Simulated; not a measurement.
# What HF and r²SCAN cost for ZnBH2Cl

ZnBH2Cl has 5 atoms, and is taken here as neutral and with spin multiplicity 1. A run at the r²SCAN-D4/def2-SVP level (73 basis functions) needed 1.2 s, on 2 threads of an Arm Neoverse V2. Every run below took under ten seconds.

Neighbour distances: Zn–B 2.09 Å, B–Cl 1.64 Å, B–H 1.17 Å. No bond of normal length joins ZnBHCl and H, which come within 2.01 Å. Single points, computed with an electronic-structure code. Each one ran with 2 threads of an Arm Neoverse V2.

| Method | Basis | Energy (hartree) | Wall time | Notes |
| --- | --- | --- | --- | --- |
| r²SCAN-D4 | def2-SVP (73 functions) | −2264.99403 | 1.2 s | no search from other starts |
| HF | STO-3G (34 functions) | −2237.07237 | 0.46 s |  |

No ratio is drawn from the two times, since the runs differ in settings.

The r²SCAN-D4/def2-SVP run was launched with `dft run input.yaml --threads 2 --pin off --max-ram 4350MiB --events-out events.jsonl --progress --plain --runs-dir runs`.

Each time is the wall time of a single run on a shared host, where other jobs can slow it. The times of the program are those of a development build of December 2026. Unless noted, its times include a search for a lower state from other starts. The results hold for the settings shown, and need not be converged.
